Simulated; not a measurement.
How long does RPA@PBE take for CrPb12?

CrPb12 has 13 atoms, and is taken here as neutral and with spin multiplicity 1. A run at the RPA@PBE/def2-SVP level (343 basis functions) needed 29 s, on one NVIDIA H100 GPU and 2 threads of an AMD EPYC 7R13 (Zen 3), building on an earlier run. Every run below took under a minute.

Neighbour distances: Pb–Pb 3.22 to 3.40 Å, Cr–Pb 2.72 to 3.36 Å. Single points, run with an electronic-structure code. Settings: no search from other starts; core potential; started from an earlier run. Each one ran with one NVIDIA H100 GPU and 2 threads of an AMD EPYC 7R13 (Zen 3).

Method     Basis                      Energy (hartree)  Correlation energy (hartree)  HOMO–LUMO gap (eV)  Wall time  Notes
PBE-D4     def2-SVP (343 functions)   −3359.67422       –                             0.64                5.0 s
r²SCAN-D4  def2-TZVP (645 functions)  −3360.70430       –                             0.96                9.0 s      density fitting
PBE0-D4    def2-SVP (343 functions)   −3359.24421       –                             2.43                9.0 s
MP2        def2-SVP (343 functions)   −3347.21199       −1.74797                      –                   30 s       53 frozen orbitals
RPA@PBE    def2-SVP (343 functions)   −3347.78963       −2.68009                      –                   29 s       53 frozen orbitals

No ratio to PBE-D4/def2-SVP is drawn for the higher levels, because of different settings or a start from an earlier run.

The RPA@PBE/def2-SVP run was launched with:
    dft run in.yaml --threads 2 --pin off --events-out ev --progress --plain --max-ram 22528MiB --backend cuda --devices 0, --max-vram 18GiB

Times are wall-clock times, each measured once on a shared host, where other jobs can slow it. Other jobs may have used the GPU too. The times of the program are those of a development build of December 2026. The results hold for the settings shown, and need not be converged.
